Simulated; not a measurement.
# Timings for Hf2H4O6: PBE, PBE0 and more

Hf2H4O6 has 12 atoms, and is taken here as neutral and with spin multiplicity 3, which need not be its ground state. A run at the PBE0-D4/def2-TZVP level (290 basis functions) needed 34 s, on 4 threads of an Arm Neoverse V2. Every run below took under a minute.

Neighbour distances include: Hf–Hf 3.02 Å, Hf–O 1.92 to 2.20 Å, O–O 1.50 Å, Hf–H 1.85 Å. Single points, computed with an electronic-structure code. Settings: def2-TZVP (290 functions); unrestricted; no search from other starts; core potential. Hardware for each run: 4 threads of an Arm Neoverse V2.

| Method | Energy (hartree) | Wall time | Notes |
| --- | --- | --- | --- |
| PBE-D4 | −549.63347 | 29 s | started from an earlier run |
| r²SCAN-D4 | −549.86716 | 51 s | started from an earlier run |
| PBE0-D4 | −549.50073 | 34 s |  |

No ratio to PBE-D4 is drawn for r²SCAN-D4 or PBE0-D4, because of different settings or a start from an earlier run.

The PBE0-D4 run was launched with `dft run in.yaml --threads 4 --pin off --events-out ev --progress --plain --max-ram 4787MiB`.

Times are wall-clock times, each measured once on a host shared with other jobs, which makes it rough. The times of the program are those of a development build of December 2026. The results hold for the settings shown, and need not be converged.
